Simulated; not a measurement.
Ti3Cl3 at 9 levels of theory: results, times and hardware

Ti3Cl3 has 6 atoms, and is taken here as neutral and with spin multiplicity 2. A run at the RPA@PBE/def2-TZVP level (246 basis functions) finished in 23 s, on 4 threads of an Arm Neoverse V1, building on an earlier run. Every run below took under five minutes.

Neighbour distances: Ti–Ti 2.13 to 2.18 Å, Ti–Cl 2.36 to 2.54 Å. Single points, run with an electronic-structure code. Settings: unrestricted; no search from other starts. Hardware for each run: 4 threads of an Arm Neoverse V1.

Method     Basis                      Energy (hartree)  Correlation energy (hartree)  Dipole (D)  Wall time  Notes
PBE-D4     def2-TZVP (246 functions)  −3927.93715       –                             0.93        16 s       started from an earlier run; also forces
revPBE-D4  def2-TZVP (246 functions)  −3928.61411       –                             –           15 s       started from an earlier run
B97M-V     def2-TZVP (246 functions)  −3928.12551       –                             –           49 s       started from an earlier run
r²SCAN-D4  def2-TZVP (246 functions)  −3928.96142       –                             –           40 s       started from an earlier run
HF         STO-3G (81 functions)      −3882.97545       –                             –           4.2 s
B3LYP-D4   def2-TZVP (246 functions)  −3929.20083       –                             –           44 s       started from an earlier run
PBE0-D4    def2-TZVP (246 functions)  −3928.04912       –                             –           52 s       started from an earlier run
MP2        def2-TZVP (246 functions)  −3925.31604       −1.44210                      –           60 s       30 frozen orbitals; started from an earlier run
RPA@PBE    def2-TZVP (246 functions)  −3926.18367       −2.67743                      –           23 s       30 frozen orbitals; started from an earlier run

No ratio to PBE-D4/def2-TZVP is drawn for the higher levels, since the runs differ in settings. ⟨S²⟩ of the unrestricted determinant reaches 4.35, against 0.75 for a pure spin state.

The RPA@PBE/def2-TZVP run was launched with:
    dft run in.yaml --threads 4 --pin off --events-out ev --progress --plain --max-ram 4787MiB

Each time is the wall time of a single run on a shared host, where other jobs can slow it. The times of the program are those of a development build of December 2026. The results hold for the settings shown, and need not be converged.
